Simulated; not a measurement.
How long does CCSD(T) take for CHBLiSe?

CHBLiSe has 5 atoms, and is taken here with a charge of +1 and with spin multiplicity 1. A run at the CCSD(T)/def2-TZVPP level (143 basis functions) needed 32 s, on 2 threads of an Arm Neoverse V1. Every run below took under a minute.

Neighbour distances include: C–Se 1.77 Å, B–Se 2.09 Å, B–C 1.50 Å, Li–B 2.19 Å. Single points, run with an electronic-structure code. Settings: def2-TZVPP (143 functions). Each run used 2 threads of an Arm Neoverse V1.

Method     Energy (hartree)  Correlation energy (hartree)  HOMO–LUMO gap (eV)  Wall time  Notes
PBE-D4     −2471.87419       –                             –                   2.5 s
r²SCAN-D4  −2472.28656       –                             –                   6.0 s
B3LYP-D4   −2472.39279       –                             –                   3.1 s
PBE0-D4    −2471.95822       –                             3.05                2.6 s
ωB97M-V    −2472.17780       –                             –                   11 s
CCSD(T)    −2470.74449       −0.58152                      –                   32 s       11 frozen orbitals

With matching settings and hardware, r²SCAN-D4 took about 2.4 times as long as PBE-D4, ωB97M-V about 4.2 times and CCSD(T) about 13 times.

The CCSD(T) run was launched with:
    dft run in.yaml --threads 2 --pin off --events-out ev --progress --plain --max-ram 4352MiB

Each time is the wall time of a single run on a shared host, where other jobs can slow it. The program was a development build of December 2026, and later builds may differ in speed. Unless noted, its times include a search for a lower state from other starts. The results hold for the settings shown, and need not be converged.
